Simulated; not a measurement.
# What PBE and r²SCAN cost for PrS2

The system is a crystal of composition PrS2. A run at the r²SCAN+U level (3 atoms, 5×5×4 k mesh) finished in 3.7 min, on 4 threads of an Arm Neoverse N1. Every run below took under five minutes.

Cell: 3 atoms, space group C2/m, edges of 3.988, 3.988 and 4.794 Å, angles of 90°, 90° and 63°, 22.65 Å³ per atom. Single points with forces and stress, computed with an electronic-structure code. Settings: spin-polarised.
- LDA+U (plane waves to 420 eV with PAW; 5×5×4 mesh; U = 4 eV on Pr; also populations): 18 s on 2 threads of an Arm Neoverse V2; no gap, pressure 7.1 GPa, net moment 1.52 μB
- PBE (plane waves to 420 eV with PAW; 8×8×6 mesh): 16 s on 2 threads of an Intel Xeon 6975P-C (Granite Rapids); gap 0.20 eV, pressure 8.5 GPa, net moment 1.00 μB
- r²SCAN+U (plane waves to 500 eV with PAW; 5×5×4 mesh; U = 2 eV on Pr; also populations and fields on a grid): 3.7 min on 4 threads of an Arm Neoverse N1; no gap, pressure 11.9 GPa, net moment 1.18 μB

No ratio to PBE is drawn for r²SCAN+U, since the runs differ in hardware and settings.

The r²SCAN+U run was launched with `dft run input.yaml --threads 4 --pin off --max-ram 6144MiB --backend cpu --events-out ev --progress --plain --runs-dir out`.

Each time is the wall time of a single run on a shared host, where other jobs can slow it. The times of the program are those of a development build of December 2026. With spin, its times can include a search for a lower state. Gaps are read on the k mesh, which can miss the band edges. Some runs may not have reached the lowest state. Results belong to these settings; their convergence is not shown here.
